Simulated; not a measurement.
# Timings for Na9: PBE, CCSD(T) and more

Na9 has 9 atoms, and is taken here with a charge of +1 and with spin multiplicity 1. A run at the CCSD(T)/def2-SVP level (135 basis functions) finished in 97 s, on 4 threads of an Arm Neoverse V2, building on an earlier run.

Neighbour distances: Na–Na 3.45 to 4.01 Å. Single points, computed with an electronic-structure code. Settings: no search from other starts; started from an earlier run. Each one ran with 4 threads of an Arm Neoverse V2.

| Method | Basis | Energy (hartree) | Correlation energy (hartree) | HOMO–LUMO gap (eV) | Wall time | Notes |
| --- | --- | --- | --- | --- | --- | --- |
| PBE | def2-TZVP (288 functions) | −1459.53301 | – | 1.00 | 8.0 s | also forces |
| r²SCAN | def2-TZVP (288 functions) | −1460.27347 | – | 1.11 | 17 s |  |
| HF | def2-TZVP (288 functions) | −1456.59563 | – | 4.17 | 9.0 s |  |
| CAM-B3LYP | def2-TZVP (288 functions) | −1460.44566 | – | 3.11 | 16 s |  |
| PBE0 | def2-TZVP (288 functions) | −1459.65496 | – | 1.83 | 14 s |  |
| ωB97M-V | def2-TZVP (288 functions) | −1460.39551 | – | 3.92 | 45 s |  |
| MP2 | def2-TZVP (288 functions) | −1458.19794 | −1.60220 | – | 15 s | 9 frozen orbitals |
| CCSD(T) | def2-SVP (135 functions) | −1456.22560 | −0.15695 | – | 97 s | 9 frozen orbitals |

No ratio to PBE/def2-TZVP is drawn for the higher levels, since the runs differ in settings.

The CCSD(T)/def2-SVP run was launched with `dft run in.yaml --threads 4 --pin off --events-out ev --progress --plain --max-ram 4787MiB`.

Times are wall-clock times, each measured once on a shared host, where other jobs can slow it. The times of the program are those of a development build of December 2026. The results hold for the settings shown, and need not be converged.
